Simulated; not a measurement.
# CrH2S2 at 9 levels of theory: results, times and hardware

CrH2S2 has 5 atoms, and is taken here as neutral and with spin multiplicity 3, which need not be its ground state. A run at the RPA@PBE/def2-TZVP level (131 basis functions) needed 3.9 s, on 4 threads of an Arm Neoverse V1, building on an earlier run. Every run below took under a minute.

Neighbour distances: Cr–S 2.21 Å, S–H 1.36 Å. Single points, run with an electronic-structure code. Settings: unrestricted; no search from other starts. Each run used 4 threads of an Arm Neoverse V1.

| Method | Basis | Energy (hartree) | Correlation energy (hartree) | Wall time | Notes |
| --- | --- | --- | --- | --- | --- |
| BLYP-D4 | def2-TZVP (131 functions) | −1842.15232 | – | 5.5 s | started from an earlier run |
| PBE-D4 | def2-TZVP (131 functions) | −1841.53366 | – | 4.9 s | started from an earlier run |
| r²SCAN-D4 | def2-TZVP (131 functions) | −1842.02654 | – | 13 s | started from an earlier run |
| HF | STO-3G (38 functions) | −1819.90331 | – | 0.40 s |  |
| PBE0-D4 | def2-TZVP (131 functions) | −1841.60452 | – | 9.5 s | started from an earlier run |
| r²SCAN0-D4 | def2-TZVP (131 functions) | −1841.98012 | – | 20 s | started from an earlier run |
| B2PLYP | def2-TZVP (131 functions) | −1841.62784 | – | 11 s | 15 frozen orbitals; started from an earlier run |
| MP2 | def2-TZVP (131 functions) | −1840.26811 | −0.69222 | 7.0 s | 15 frozen orbitals; started from an earlier run |
| RPA@PBE | def2-TZVP (131 functions) | −1840.67836 | −1.21981 | 3.9 s | 15 frozen orbitals; started from an earlier run |

No ratio to PBE-D4/def2-TZVP is drawn for the higher levels, because of a start from an earlier run. ⟨S²⟩ of the unrestricted determinant reaches 3.02, against 2.00 for a pure spin state.

The RPA@PBE/def2-TZVP run was launched with `dft run in.yaml --threads 4 --pin off --events-out ev --progress --plain --max-ram 3916MiB`.

Each time is the wall time of a single run on a host shared with other jobs, which makes it rough. The program was a development build of December 2026, and later builds may differ in speed. The results hold for the settings shown, and need not be converged.
